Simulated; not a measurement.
# How long does r²SCAN take for GaSi2H2OF?

GaSi2H2OF has 7 atoms, and is taken here as neutral and with spin multiplicity 1. A run at the r²SCAN-D4/def2-SVP level (106 basis functions) needed 1.1 s, on 2 threads of an Intel Xeon 6975P-C (Granite Rapids). Every run below took under ten seconds.

Neighbour distances: Ga–F 1.83 Å, Si–Si 2.34 Å, Si–O 1.51 Å, Si–H 1.50 to 1.51 Å. No bond of normal length joins GaF and Si2H2O, which come within 3.00 Å. Single points, run with an electronic-structure code. Hardware for each run: 2 threads of an Intel Xeon 6975P-C (Granite Rapids).
- r²SCAN-D4 (def2-SVP, 106 functions; no search from other starts): 1.1 s; energy −2679.39112 hartree, HOMO–LUMO gap 1.84 eV
- HF (STO-3G, 48 functions): 0.76 s; energy −2644.93559 hartree

No cost ratio is given, since the runs differ in settings.

The r²SCAN-D4/def2-SVP run was launched with `dft run input.yaml --threads 2 --pin off --max-ram 4350MiB --events-out events.jsonl --progress --plain --runs-dir runs`.

Times are wall-clock times, each measured once on a host shared with other jobs, which makes it rough. The times of the program are those of a development build of December 2026. Unless noted, its times include a search for a lower state from other starts. The results hold for the settings shown, and need not be converged.
